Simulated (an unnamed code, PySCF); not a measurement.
# Timings for C4H11BFN: r²SCAN, CCSD(T) and more

C4H11BFN (SMILES CC1(C)C[BH-](F)[NH2+]1) has 18 atoms, and is taken here as neutral and with spin multiplicity 1. A run at the CCSD(T)/def2-SVP level (153 basis functions) took 45 s in the unnamed code, on 4 threads of an Arm Neoverse V2.

Neighbour distances include: B–F 1.38 Å, C–N 1.53 Å, C–C 1.53 to 1.55 Å, B–N 1.72 Å. Single points, run with the unnamed code. Each one ran with 4 threads of an Arm Neoverse V2.
- MP2 (def2-TZVPP, 371 functions; 7 frozen orbitals): 13 s; energy −337.91929 hartree, correlation energy −1.27741 hartree
- CCSD(T) (def2-SVP, 153 functions; 7 frozen orbitals): 45 s; energy −337.38954 hartree, correlation energy −1.12986 hartree

No cost ratio is given, since the runs differ in settings.

Another geometry was used too. Neighbour distances include: B–F 1.38 Å, C–N 1.50 Å, C–C 1.52 to 1.53 Å, B–N 1.68 Å. NMR calculation with field gradients, computed with PySCF 2.14.0 (with in-house routines). Settings: pcSseg-1 (174 functions); density fitting; PBE0. Result: mean C shielding 149.4 ppm, mean H shielding 30.03 ppm, HOMO–LUMO gap 7.82 eV.

Neighbour distances include: B–F 1.38 Å, C–N 1.50 Å, C–C 1.52 to 1.53 Å, B–N 1.68 Å. Single point, computed with the unnamed code. Settings: def2-SVP (153 functions); no search from other starts. r²SCAN-D4 took 1.8 s on 4 threads of an Arm Neoverse V2. Result: energy −338.11728 hartree.

The CCSD(T)/def2-SVP run was launched with `dft run input.yaml --threads 4 --pin off --max-ram 7830MiB --events-out events.jsonl --progress --plain --runs-dir runs`.

Each time is the wall time of a single run on a host shared with other jobs, which makes it rough. The times of the unnamed code are those of a development build of December 2026. Unless noted, its times include a search for a lower state from other starts. Results belong to these settings; their convergence is not shown here.
